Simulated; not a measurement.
# How long does CCSD(T) take for C2H5BOSi?

C2H5BOSi has 10 atoms, and is taken here as neutral and with spin multiplicity 1. A run at the CCSD(T)/def2-TZVPP level (236 basis functions) finished in 9.5 min, on 2 threads of an Arm Neoverse V2. Every run below took under ten minutes.

Neighbour distances include: Si–C 1.84 Å, B–Si 2.02 Å, C–O 1.14 Å, B–C 1.47 to 1.62 Å. Single points, run with an electronic-structure code. Each run used 2 threads of an Arm Neoverse V2.

| Method | Basis | Energy (hartree) | Correlation energy (hartree) | HOMO–LUMO gap (eV) | Dipole (D) | Wall time | Notes |
| --- | --- | --- | --- | --- | --- | --- | --- |
| BLYP-D4 | def2-TZVPP (236 functions) | −468.79332 | – | 3.21 | – | 3.3 s |  |
| revPBE-D4 | def2-TZVPP (236 functions) | −468.75384 | – | 3.28 | – | 3.1 s |  |
| B97M-V | def2-TZVPP (236 functions) | −468.75729 | – | 3.71 | – | 14 s |  |
| r²SCAN-D4 | def2-TZVPP (236 functions) | −468.71321 | – | 3.62 | 0.81 | 7.5 s | also forces |
| HSE06-D4 | def2-TZVPP (236 functions) | −468.49032 | – | 4.47 | – | 4.7 s |  |
| PBE0-D4 | def2-TZVPP (236 functions) | −468.50691 | – | 5.24 | – | 4.5 s |  |
| r²SCANh-D4 | def2-TZVPP (236 functions) | −468.70008 | – | 4.36 | – | 7.5 s |  |
| PBE-QIDH | def2-TZVPP (236 functions) | −468.38098 | – | – | – | 9.5 s | 9 frozen orbitals |
| MP2 | def2-QZVPP (448 functions) | −468.01092 | −0.83696 | – | – | 35 s | 9 frozen orbitals |
| RPA@PBE | def2-TZVPP (236 functions) | −468.38904 | −1.29100 | – | – | 8.5 s | 9 frozen orbitals |
| CCSD(T) | def2-TZVPP (236 functions) | −468.01082 | −0.85368 | – | – | 9.5 min | 9 frozen orbitals |

With matching settings and hardware, PBE-QIDH/def2-TZVPP took about 2.9 times as long as BLYP-D4/def2-TZVPP, RPA@PBE/def2-TZVPP about 2.6 times and CCSD(T)/def2-TZVPP about 170 times. No ratio to BLYP-D4/def2-TZVPP is drawn for r²SCAN-D4/def2-TZVPP or MP2/def2-QZVPP, since the runs differ in settings.

The CCSD(T)/def2-TZVPP run was launched with `dft run in.yaml --threads 2 --pin off --events-out ev --progress --plain --max-ram 4352MiB`.

Times are wall-clock times, each measured once on a shared host, where other jobs can slow it. The times of the program are those of a development build of December 2026. Unless noted, its times include a search for a lower state from other starts. Results belong to these settings; their convergence is not shown here.
